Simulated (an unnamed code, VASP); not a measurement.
# Zn16O16: results and run times by method

The system is a slab of composition Zn16O16. A run at the HSE06 level (32 atoms, 3×4×1 k mesh) took 39 s in the unnamed code, on one NVIDIA GB300 GPU and 8 threads of an Arm Neoverse V2.

Cell: 32 atoms, edges of 5.215, 3.230 and 33.513 Å, angles of 90°. Single points with forces, populations and analysis of states, computed with the unnamed code. Settings: a 3×4×1 k mesh; no spin polarisation. Each run used one NVIDIA GB300 GPU and 8 threads of an Arm Neoverse V2.
- r²SCAN (plane waves to 500 eV with PAW): 5.0 s; gap 1.05 eV, largest force 0.119 eV/Å
- HSE06 (plane waves to 420 eV with PAW): 39 s; gap 2.29 eV, largest force 0.260 eV/Å

No ratio is drawn from the two times, since the runs differ in settings.

The cell is the same as above. Single point with forces and stress, computed with VASP 6.6.1. Settings: plane waves to 520 eV with PAW (O, Zn); a 4×6×1 k mesh; no spin polarisation; PBEsol with 1 MPI rank on an Intel Xeon (Emerald Rapids). Result: gap 0.63 eV, largest force 0.104 eV/Å.

The HSE06 run was launched with `dft run in.yaml --threads 8 --pin off --max-ram 118750MiB --runs-dir r --events-out ev --progress --plain --backend cuda --devices 0,`.

Times are wall-clock times, each measured once on a shared host, where other jobs can slow it. Other jobs may have used the GPU too. The unnamed code was a development build of December 2026, and later builds may differ in speed. Gaps lie between the cell's highest filled and lowest empty level on the k mesh. The results hold for the settings shown, and need not be converged.
